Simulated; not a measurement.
# The cost of calculations on C2H4BClO2

C2H4BClO2 (SMILES CC(=O)OBCl) has 10 atoms, and is taken here as neutral and with spin multiplicity 3, which need not be its ground state. A run at the r²SCAN50/ANO-RCC-VTZP level (240 basis functions) finished in 24 s, on 4 threads of an Intel Xeon at 2.6 GHz. Every run below took under a minute.

Neighbour distances include: B–Cl 1.95 Å, C–O 1.33 to 1.55 Å, B–O 1.52 Å, C–C 1.67 Å. The geometry need not be a minimum. Single point with forces, computed with an electronic-structure code. Settings: ANO-RCC-VTZP (240 functions); unrestricted; no search from other starts; density fitting. r²SCAN50 took 24 s on 4 threads of an Intel Xeon at 2.6 GHz. Result: energy −715.40021 hartree, dipole 2.62 D.

Another geometry was used too. Neighbour distances include: B–Cl 1.65 Å, C–O 1.17 to 1.40 Å, B–O 1.41 Å, C–C 1.56 Å. The geometry need not be a minimum. Single point, run with an electronic-structure code. Settings: def2-SVP (108 functions); unrestricted. LC-ωPBE took 3.1 s on 4 threads of an Intel Xeon at 2.6 GHz. Result: energy −713.38043 hartree.

The r²SCAN50/ANO-RCC-VTZP run was launched with `dft run in.yaml --threads 4 --pin off --events-out ev --progress --plain --max-ram 10444MiB`.

Each time is the wall time of a single run on a shared host, where other jobs can slow it. The times of the program are those of a development build of December 2026. Unless noted, its times include a search for a lower state from other starts. The results hold for the settings shown, and need not be converged.
